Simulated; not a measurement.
# CHGaSi at 3 levels of theory: results, times and hardware

CHGaSi (SMILES [Si-]#[C][GaH]) has 4 atoms, and is taken here with a charge of −1 and with spin multiplicity 2. A run at the CCSD(T)/def2-SVPD level (90 basis functions) took 60 s, on 1 thread of an Intel Xeon at 2.5 GHz (Skylake/Cascade Lake). Every run below took under five minutes.

Neighbour distances: Ga–C 1.86 Å, Si–C 1.68 Å, Ga–H 1.62 Å. Single points, run with an electronic-structure code. Settings: unrestricted. Each run used 1 thread of an Intel Xeon at 2.5 GHz (Skylake/Cascade Lake).
- PBE0 (def2-TZVPD, 143 functions; also forces): 27 s; energy −2252.57176 hartree
- MP2 (def2-TZVPPD, 156 functions; 15 frozen orbitals): 40 s; energy −2251.02211 hartree, correlation energy −0.46445 hartree
- CCSD(T) (def2-SVPD, 90 functions; 15 frozen orbitals): 60 s; energy −2250.63674 hartree, correlation energy −0.46920 hartree

No ratio to PBE0/def2-TZVPD is drawn for MP2/def2-TZVPPD or CCSD(T)/def2-SVPD, since the runs differ in settings. ⟨S²⟩ of the unrestricted determinant reaches 1.15, against 0.75 for a pure spin state. The T1 diagnostic reaches 0.048, so coupled cluster is less dependable here than usual.

The CCSD(T)/def2-SVPD run was launched with `dft run input.yaml --threads 1 --pin off --max-ram 2610MiB --events-out events.jsonl --progress --plain --runs-dir runs`.

Times are wall-clock times, each measured once on a host shared with other jobs, which makes it rough. The program was a development build of December 2026, and later builds may differ in speed. Unless noted, its times include a search for a lower state from other starts. The results hold for the settings shown, and need not be converged.
